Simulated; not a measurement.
What B3LYP and PBE-QIDH cost for C3H6OSi

C3H6OSi has 11 atoms, and is taken here with a charge of +1 and with spin multiplicity 2. A run at the PBE-QIDH/pcseg-2 level (238 basis functions) took 40 s, on 4 threads of an Arm Neoverse V1. Every run below took under a minute.

Neighbour distances include: Si–O 1.68 Å, C–O 1.30 Å, C–C 1.20 to 1.45 Å, Si–H 1.48 Å. Single points with forces, run with an electronic-structure code. Each one ran with 4 threads of an Arm Neoverse V1.

Method    Basis                    Energy (hartree)  Wall time  Notes
B3LYP     6-31G (61 functions)     −482.16052        3.8 s      restricted open-shell; no search from other starts
PBE-QIDH  pcseg-2 (238 functions)  −481.86117        40 s       9 frozen orbitals; unrestricted

No ratio is drawn from the two times, since the runs differ in settings.

The PBE-QIDH/pcseg-2 run was launched with:
    dft run in.yaml --threads 4 --pin off --events-out ev --progress --plain --max-ram 10444MiB

Each time is the wall time of a single run on a host shared with other jobs, which makes it rough. The times of the program are those of a development build of December 2026. Unless noted, its times include a search for a lower state from other starts. Results belong to these settings; their convergence is not shown here.
